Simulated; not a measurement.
# What MP2 and CCSD(T) cost for ZnSiPH2

ZnSiPH2 (SMILES P=[SiH][Zn]) has 5 atoms, and is taken here as neutral and with spin multiplicity 2. A run at the CCSD(T)/def2-SVP level (77 basis functions) needed 20 s, on 1 thread of an Arm Neoverse V1.

Neighbour distances: Zn–Si 2.50 Å, Si–P 2.09 Å, P–H 1.43 Å, Si–H 1.50 Å. Single points, run with an electronic-structure code. Settings: unrestricted. Hardware for each run: 1 thread of an Arm Neoverse V1.

| Method | Basis | Energy (hartree) | Correlation energy (hartree) | Wall time | Notes |
| --- | --- | --- | --- | --- | --- |
| MP2 | def2-TZVPP (176 functions) | −2409.66739 | −1.05555 | 36 s | 15 frozen orbitals |
| CCSD(T) | def2-SVP (77 functions) | −2408.72764 | −0.58144 | 20 s | 15 frozen orbitals |

No ratio is drawn from the two times, since the runs differ in settings. ⟨S²⟩ of the unrestricted determinant reaches 1.21, against 0.75 for a pure spin state.

The CCSD(T)/def2-SVP run was launched with `dft run input.yaml --threads 1 --pin off --max-ram 2610MiB --events-out events.jsonl --progress --plain --runs-dir runs`.

Each time is the wall time of a single run on a shared host, where other jobs can slow it. The program was a development build of December 2026, and later builds may differ in speed. Unless noted, its times include a search for a lower state from other starts. Results belong to these settings; their convergence is not shown here.
